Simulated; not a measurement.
# The cost of calculations on InSi2H7O3

InSi2H7O3 (SMILES [OH][In]([O][SiH3])[O][SiH3]) has 13 atoms, and is taken here as neutral and with spin multiplicity 1. A run at the CCSD(T)/def2-SVP level (139 basis functions) finished in 30 s, on 4 threads of an Arm Neoverse V1. Every run below took under a minute.

Neighbour distances: In–O 1.96 to 1.97 Å, Si–O 1.63 Å, Si–H 1.49 Å, O–H 0.96 Å. Single points, run with an electronic-structure code. Settings: core potential. Hardware for each run: 4 threads of an Arm Neoverse V1.

| Method | Basis | Energy (hartree) | Correlation energy (hartree) | HOMO–LUMO gap (eV) | Dipole (D) | Wall time | Notes |
| --- | --- | --- | --- | --- | --- | --- | --- |
| BLYP-D4 | def2-TZVPP (325 functions) | −999.17672 | – | 3.70 | – | 4.2 s |  |
| revPBE-D4 | def2-TZVPP (325 functions) | −999.11466 | – | 3.84 | – | 3.8 s |  |
| B97M-V | def2-TZVPP (325 functions) | −999.03098 | – | 4.22 | – | 18 s |  |
| r²SCAN-D4 | def2-TZVPP (325 functions) | −999.15620 | – | 4.33 | 1.31 | 10 s | also forces |
| HSE06-D4 | def2-TZVPP (325 functions) | −998.73294 | – | 5.32 | – | 8.0 s |  |
| PBE0-D4 | def2-TZVPP (325 functions) | −998.75840 | – | 6.09 | – | 7.5 s |  |
| ωB97X-V | def2-TZVPP (325 functions) | −999.05980 | – | 10.58 | – | 19 s |  |
| B2PLYP | def2-TZVPP (325 functions) | −998.65085 | – | – | – | 14 s | 17 frozen orbitals |
| MP2 | def2-TZVPP (325 functions) | −997.25372 | −1.25133 | – | – | 9.5 s | 17 frozen orbitals |
| RPA@PBE | def2-TZVPP (325 functions) | −997.87879 | −1.98228 | – | – | 15 s | 17 frozen orbitals |
| CCSD(T) | def2-SVP (139 functions) | −996.40278 | −0.92031 | – | – | 30 s | 17 frozen orbitals |

With matching settings and hardware, B2PLYP/def2-TZVPP took about 3.4 times as long as BLYP-D4/def2-TZVPP, MP2/def2-TZVPP about 2.3 times and RPA@PBE/def2-TZVPP about 3.5 times. No ratio to BLYP-D4/def2-TZVPP is drawn for r²SCAN-D4/def2-TZVPP or CCSD(T)/def2-SVP, since the runs differ in settings.

The CCSD(T)/def2-SVP run was launched with `dft run in.yaml --threads 4 --pin off --events-out ev --progress --plain --max-ram 11315MiB`.

Times are wall-clock times, each measured once on a shared host, where other jobs can slow it. The program was a development build of December 2026, and later builds may differ in speed. Unless noted, its times include a search for a lower state from other starts. The results hold for the settings shown, and need not be converged.
